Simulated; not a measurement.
# How long does HSE06 take for Al32P31?

The system is a supercell of composition Al32P31 with a charge of +3 per cell. A run at the HSE06 level (63 atoms, 1×1×1 shifted k mesh) needed 10 s, on one NVIDIA GB200 GPU and 8 threads of an Arm Neoverse V2. Every run below took under a minute.

Cell: 63 atoms, edges of 10.940 Å, angles of 90°, 20.78 Å³ per atom. Single point with forces, populations and analysis of states, run with an electronic-structure code. Settings: plane waves to 420 eV with PAW; a 1×1×1 shifted k mesh; no spin polarisation; symmetry off. HSE06 took 10 s on one NVIDIA GB200 GPU and 8 threads of an Arm Neoverse V2. Result: gap 2.14 eV, largest force 0.087 eV/Å.

Starting cell: 63 atoms, edges of 10.940 Å, angles of 90°, 20.78 Å³ per atom. Its atoms' positions may differ from those above. Relaxation of the atoms, run with an electronic-structure code. Further output: populations. Settings: plane waves to 420 eV with PAW; a 1×1×1 shifted k mesh; no spin polarisation; symmetry off. PBEsol took 48 s on 7 threads of an Arm Neoverse V2. Result: gap 1.37 eV.

The HSE06 run was launched with `dft run in.yaml --threads 8 --pin off --max-ram 118750MiB --runs-dir r --events-out ev --progress --plain --backend cuda --devices 0, --max-vram 170GiB`.

Times are wall-clock times, each measured once on a shared host, where other jobs can slow it. Other jobs may have used the GPU too. The times of the program are those of a development build of December 2026. Gaps lie between the cell's highest filled and lowest empty level on the k mesh. The results hold for the settings shown, and need not be converged.
